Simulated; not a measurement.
# How long does PBE0 take for C3H5O6?

C3H5O6 (SMILES O=CO.O=CO.O=C[O-]) has 14 atoms, and is taken here with a charge of −1 and with spin multiplicity 1. A geometry optimisation at the PBE0-D4/def2-SVPD level (238 basis functions) needed 3.5 min, on 4 threads of an Intel Xeon at 2.5 GHz (Skylake/Cascade Lake).

Neighbour distances at the start: C–O 1.22 to 1.36 Å, O–H 0.98 to 1.15 Å, C–H 1.11 to 1.13 Å. No bond of normal length joins CH2O2, CH2O2 and CHO2, which come within 1.30 Å. Geometry optimisations, run with an electronic-structure code. Each one ran with 4 threads of an Arm Neoverse N1.
- LDA (def2-SVPD, 238 functions): 77 s; energy −564.17433 hartree
- PBE-D4 (def2-SVPD, 238 functions): 1.9 min; energy −567.83813 hartree
- HF (6-31G*, 145 functions): 50 s; energy −565.76390 hartree

No ratio to PBE-D4/def2-SVPD is drawn for LDA/def2-SVPD or HF/6-31G*, because of different settings or possibly different numbers of steps.

Neighbour distances at the start: C–O 1.20 to 1.34 Å, O–H 0.97 to 1.12 Å, C–H 1.10 to 1.12 Å. No bond of normal length joins CH2O2, CH2O2 and CHO2, which come within 1.32 Å. Geometry optimisation, computed with an electronic-structure code. Settings: def2-SVPD (238 functions). PBE0-D4 took 3.5 min on 4 threads of an Intel Xeon at 2.5 GHz (Skylake/Cascade Lake). Result: energy −567.80991 hartree.

The PBE0-D4/def2-SVPD run was launched with `dft run input.yaml --threads 4 --pin off --max-ram 10240MiB --backend cpu --events-out ev --progress --plain --runs-dir out`.

Each time is the wall time of a single run on a host shared with other jobs, which makes it rough. The times of the program are those of a development build of December 2026. Unless noted, its times include a search for a lower state from other starts. The results hold for the settings shown, and need not be converged.
